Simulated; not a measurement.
# C2H5BO2 at 11 levels of theory: results, times and hardware

C2H5BO2 (SMILES BC(=O)OC) has 10 atoms, and is taken here as neutral and with spin multiplicity 1. A run at the CCSD(T)/def2-TZVPP level (225 basis functions) finished in 1.8 min, on 2 threads of an Intel Xeon Platinum 8488C (Sapphire Rapids).

Neighbour distances: C–O 1.21 to 1.43 Å, B–C 1.56 Å, C–H 1.09 Å, B–H 1.19 Å. Single points, computed with an electronic-structure code. Hardware for each run: 2 threads of an Intel Xeon Platinum 8488C (Sapphire Rapids).

| Method | Basis | Energy (hartree) | Correlation energy (hartree) | HOMO–LUMO gap (eV) | Dipole (D) | Wall time | Notes |
| --- | --- | --- | --- | --- | --- | --- | --- |
| LDA | def2-TZVPP (225 functions) | −252.49864 | – | 3.72 | – | 1.1 s |  |
| revPBE-D4 | def2-TZVPP (225 functions) | −254.53848 | – | 3.87 | – | 2.7 s |  |
| B97M-V | def2-TZVPP (225 functions) | −254.55934 | – | 4.44 | – | 6.5 s |  |
| r²SCAN-D4 | def2-TZVPP (225 functions) | −254.45629 | – | 4.44 | 1.95 | 3.5 s | also forces |
| HSE06-D4 | def2-TZVPP (225 functions) | −254.29009 | – | 5.46 | – | 3.6 s |  |
| PBE0-D4 | def2-TZVPP (225 functions) | −254.30356 | – | 6.25 | – | 2.4 s |  |
| ωB97X-V | def2-TZVPP (225 functions) | −254.51427 | – | 10.91 | – | 9.5 s |  |
| PBE-QIDH | def2-TZVPP (225 functions) | −254.25900 | – | – | – | 5.5 s | 5 frozen orbitals |
| MP2 | def2-QZVPP (435 functions) | −254.10377 | −0.95252 | – | – | 32 s | 5 frozen orbitals |
| RPA@PBE | def2-TZVPP (225 functions) | −254.51082 | −1.43710 | – | – | 6.0 s | 5 frozen orbitals |
| CCSD(T) | def2-TZVPP (225 functions) | −254.09378 | −0.95422 | – | – | 1.8 min | 5 frozen orbitals |

With matching settings and hardware, PBE-QIDH/def2-TZVPP took about 4.8 times as long as LDA/def2-TZVPP, RPA@PBE/def2-TZVPP about 5.2 times and CCSD(T)/def2-TZVPP about 94 times. No ratio to LDA/def2-TZVPP is drawn for r²SCAN-D4/def2-TZVPP or MP2/def2-QZVPP, since the runs differ in settings.

The CCSD(T)/def2-TZVPP run was launched with `dft run in.yaml --threads 2 --pin off --events-out ev --progress --plain --max-ram 4352MiB`.

Each time is the wall time of a single run on a shared host, where other jobs can slow it. The program was a development build of December 2026, and later builds may differ in speed. Unless noted, its times include a search for a lower state from other starts. The results hold for the settings shown, and need not be converged.
